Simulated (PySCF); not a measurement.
# The cost of calculations on BPbH4

BPbH4 has 6 atoms, and is taken here with a charge of +1 and with spin multiplicity 1. A run at the CAM-B3LYP level (60 basis functions) needed 2.2 s in PySCF, on 2 threads of an Arm Neoverse V1, building on an earlier run. Every run below took under ten seconds.

Neighbour distances: B–Pb 2.34 Å, Pb–H 2.19 Å, B–H 1.20 to 1.28 Å. Single points with forces, run with PySCF 2.14.0. Settings: Pb def2-SVP with ECP60, B def2-SVP, H def2-SVP (60 functions); density fitting; started from an earlier run. Hardware for each run: 2 threads of an Arm Neoverse V1.
- PBE: 2.0 s; energy −219.79828 hartree, HOMO–LUMO gap 4.33 eV
- r²SCAN: 2.7 s; energy −219.88602 hartree, HOMO–LUMO gap 4.85 eV
- CAM-B3LYP: 2.2 s; energy −219.75518 hartree, HOMO–LUMO gap 8.46 eV
- ωB97X: 2.1 s; energy −219.84230 hartree, HOMO–LUMO gap 10.46 eV

No ratio to PBE is drawn for r²SCAN, CAM-B3LYP or ωB97X, because of a start from an earlier run.

The CAM-B3LYP run was launched with `OMP_NUM_THREADS=2 python run.py`.

Each time is the wall time of a single run on a host shared with other jobs, which makes it rough. The results hold for the settings shown, and need not be converged.
